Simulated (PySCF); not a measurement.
C8H3F6: results and run times by method

C8H3F6 (SMILES FC(F)(F)c1[c-]cccc1C(F)(F)F) has 17 atoms, and is taken here with a charge of −1 and with spin multiplicity 1. An NMR calculation at the PBE0/pcSseg-1 level (253 basis functions) finished in 52 s in PySCF, on 1 thread of an Arm Neoverse V2. Every run below took under a minute.

Neighbour distances: C–F 1.33 to 1.36 Å, C–C 1.39 to 1.52 Å, C–H 1.09 to 1.10 Å. NMR calculation, computed with PySCF 2.14.0 (with in-house routines). Settings: pcSseg-1 (253 functions); density fitting. PBE0 took 52 s on 1 thread of an Arm Neoverse V2. Result: mean C shielding 36.4 ppm, mean H shielding 23.88 ppm, HOMO–LUMO gap 3.70 eV.

The geometry is the same as above. Single point, run with PySCF 2.14.0 (with in-house routines). Settings: ma-def2-SVP (267 functions); density fitting. ωB97X-D3(BJ) took 33 s on 1 thread of an Arm Neoverse V2. Result: energy −905.25485 hartree, HOMO–LUMO gap 7.73 eV.

Times are wall-clock times, each measured once on a shared host, where other jobs can slow it. The results hold for the settings shown, and need not be converged.
